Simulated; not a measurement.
# How long does r²SCAN take for GaBGeH2Cl?

GaBGeH2Cl (SMILES [H][Ga]1[BH][Ge][Cl]->1) has 6 atoms, and is taken here as neutral and with spin multiplicity 2. A run at the r²SCAN-D4/def2-SVP level (106 basis functions) finished in 3.6 s, on 2 threads of an Intel Xeon Platinum 8488C (Sapphire Rapids). Every run below took under a minute.

Neighbour distances include: Ge–Cl 2.38 Å, Ga–Cl 2.37 Å, B–Ge 2.04 Å, Ga–B 2.07 Å. Single points, run with an electronic-structure code. Settings: unrestricted. Each run used 2 threads of an Intel Xeon Platinum 8488C (Sapphire Rapids).
- r²SCAN-D4 (def2-SVP, 106 functions; no search from other starts): 3.6 s; energy −4487.36645 hartree
- HF (STO-3G, 52 functions): 19 s; energy −4432.81964 hartree

No ratio is drawn from the two times, since the runs differ in settings. ⟨S²⟩ of the unrestricted determinant reaches 1.41, against 0.75 for a pure spin state.

The r²SCAN-D4/def2-SVP run was launched with `dft run input.yaml --threads 2 --pin off --max-ram 4350MiB --events-out events.jsonl --progress --plain --runs-dir runs`.

Times are wall-clock times, each measured once on a shared host, where other jobs can slow it. The program was a development build of December 2026, and later builds may differ in speed. Unless noted, its times include a search for a lower state from other starts. The results hold for the settings shown, and need not be converged.
